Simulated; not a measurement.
C3H4CaLi at 2 levels of theory: results, times and hardware

C3H4CaLi (SMILES [CH]1[LiH]23[CH]4[CaH]2[C]143) has 9 atoms, and is taken here as neutral and with spin multiplicity 2. A run at the r²SCAN-D4/def2-SVP level (95 basis functions) finished in 5.1 s, on 2 threads of an Arm Neoverse V1. Every run below took under ten seconds.

Neighbour distances include: Ca–C 2.28 to 2.71 Å, Li–Ca 2.89 Å, C–C 1.24 to 1.34 Å, Li–C 2.13 to 2.41 Å. Single points, run with an electronic-structure code. Settings: unrestricted. Each one ran with 2 threads of an Arm Neoverse V1.

Method     Basis                    Energy (hartree)  Wall time  Notes
r²SCAN-D4  def2-SVP (95 functions)  −801.34833        5.1 s      no search from other starts
HF         STO-3G (37 functions)    −791.59611        0.44 s

No ratio is drawn from the two times, since the runs differ in settings. ⟨S²⟩ of the unrestricted determinant reaches 1.05, against 0.75 for a pure spin state.

The r²SCAN-D4/def2-SVP run was launched with:
    dft run input.yaml --threads 2 --pin off --max-ram 4350MiB --events-out events.jsonl --progress --plain --runs-dir runs

Each time is the wall time of a single run on a shared host, where other jobs can slow it. The program was a development build of December 2026, and later builds may differ in speed. Unless noted, its times include a search for a lower state from other starts. The results hold for the settings shown, and need not be converged.
